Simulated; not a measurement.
# Timings for Sn27SeS26: PBE and r²SCAN

The system is a supercell of composition Sn27SeS26. A run at the r²SCAN level (54 atoms, 2×2×2 k mesh) needed 42 s, on 4 threads of an Intel Xeon 6975P-C (Granite Rapids). Every run below took under a minute.

Starting cell: 54 atoms, edges of 12.304 Å, angles of 60°, 24.39 Å³ per atom. Relaxation of the atoms, run with an electronic-structure code. Further output: populations and field gradients. Settings: plane waves to 420 eV with PAW; a 2×2×2 k mesh; no spin polarisation. PBE took 54 s on 4 threads of an Intel Xeon 6975P-C (Granite Rapids). Result: gap 0.65 eV.

Cell: 54 atoms, edges of 12.304 Å, angles of 60°, 24.39 Å³ per atom. Its atoms' positions may differ from those above. Single point with forces, stress, populations, fields on a grid and field gradients, run with an electronic-structure code. Settings: plane waves to 500 eV with PAW; a 2×2×2 k mesh; no spin polarisation. r²SCAN took 42 s on 4 threads of an Intel Xeon 6975P-C (Granite Rapids). Result: gap 0.55 eV, pressure 0.1 GPa, largest force 0.010 eV/Å.

The r²SCAN run was launched with `dft run input.yaml --threads 4 --pin off --max-ram 8192MiB --backend cpu --events-out ev --progress --plain --runs-dir out`.

Times are wall-clock times, each measured once on a shared host, where other jobs can slow it. The times of the program are those of a development build of December 2026. Gaps lie between the cell's highest filled and lowest empty level on the k mesh. The results hold for the settings shown, and need not be converged.
